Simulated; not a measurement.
# Pr2Zr2O7: results and run times by method

The system is a periodic cell of composition Pr2Zr2O7. A run at the r²SCAN level (22 atoms, 4×4×4 k mesh) needed 9.1 min, on 8 threads of an Arm Neoverse V2. Every run below took under ten minutes.

Cell: 22 atoms, space group Fd-3m, edges of 7.604 Å, angles of 60°, 14.13 Å³ per atom. Single points with forces, stress and populations, computed with an electronic-structure code. Settings: a 4×4×4 k mesh; spin-polarised.
- PBE+U (plane waves to 420 eV with PAW; U = 6 eV on Pr; started from an earlier run): 28 s on 8 threads of an Intel Xeon at 2.5 GHz (Skylake/Cascade Lake); gap 3.69 eV, pressure 1.9 GPa, net moment 8.00 μB
- r²SCAN (plane waves to 500 eV with PAW (an earlier set); also field gradients): 9.1 min on 8 threads of an Arm Neoverse V2; gap 1.01 eV, pressure −2.1 GPa, net moment 8.00 μB

No cost ratio is given, since the runs differ in hardware and settings.

The r²SCAN run was launched with `dft run input.yaml --threads 8 --pin off --max-ram 20480MiB --backend cpu --events-out ev --progress --plain --runs-dir out`.

Each time is the wall time of a single run on a host shared with other jobs, which makes it rough. The times of the program are those of a development build of December 2026. With spin, its times can include a search for a lower state. Gaps are read on the k mesh, which can miss the band edges. Some runs may not have reached the lowest state. The results hold for the settings shown, and need not be converged.
